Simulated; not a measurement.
# Timings for C8H12OS: PBE, PBE0 and more

C8H12OS has 22 atoms, and is taken here with a charge of −1 and with spin multiplicity 2. A run at the PBE0-D4/def2-TZVP level (388 basis functions) took 76 s, on 4 threads of an Intel Xeon 6975P-C (Granite Rapids). Every run below took under five minutes.

Neighbour distances include: S–O 1.99 Å, C–S 1.83 to 1.94 Å, C–C 1.40 to 1.41 Å, O–H 0.98 Å. Single points, run with an electronic-structure code. Settings: def2-TZVP (388 functions); unrestricted; no search from other starts. Each one ran with 4 threads of an Intel Xeon 6975P-C (Granite Rapids).

| Method | Energy (hartree) | Wall time | Notes |
| --- | --- | --- | --- |
| BLYP-D4 | −785.41643 | 8.0 s | started from an earlier run |
| PBE-D4 | −784.89588 | 7.5 s | started from an earlier run |
| PBE0-D4 | −784.94521 | 76 s |  |

No ratio to PBE-D4 is drawn for PBE0-D4, since the runs differ in settings. The highest filled level lies above zero in at least one run, where the extra charge is then held only by the finite basis.

The PBE0-D4 run was launched with `dft run in.yaml --threads 4 --pin off --events-out ev --progress --plain --max-ram 6963MiB`.

Each time is the wall time of a single run on a shared host, where other jobs can slow it. The times of the program are those of a development build of December 2026. The results hold for the settings shown, and need not be converged.
